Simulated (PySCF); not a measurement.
# Timings for C5H11O2PS: KT3 and PBE0

C5H11O2PS (SMILES COC(=O)P(C)CSC) has 20 atoms, and is taken here as neutral and with spin multiplicity 1. An NMR calculation at the PBE0/pcSseg-1 level (222 basis functions) took 47 s in PySCF, on 1 thread of an Arm Neoverse V1.

Neighbour distances: C–S 1.80 to 1.81 Å, C–P 1.84 to 1.86 Å, C–O 1.20 to 1.42 Å, C–H 1.10 Å. NMR calculations, run with PySCF 2.14.0 (with in-house routines). Settings: pcSseg-1 (222 functions); density fitting. Each one ran with 1 thread of an Arm Neoverse V1.

| Method | Mean C shielding (ppm) | Mean H shielding (ppm) | HOMO–LUMO gap (eV) | Wall time | Notes |
| --- | --- | --- | --- | --- | --- |
| KT3 | 121.8 | 28.88 | 4.05 | 62 s |  |
| PBE0 | 121.8 | 28.68 | 6.19 | 47 s | continuum solvent, acetonitrile |

No cost ratio is given, since the runs differ in settings.

Times are wall-clock times, each measured once on a shared host, where other jobs can slow it. The results hold for the settings shown, and need not be converged.
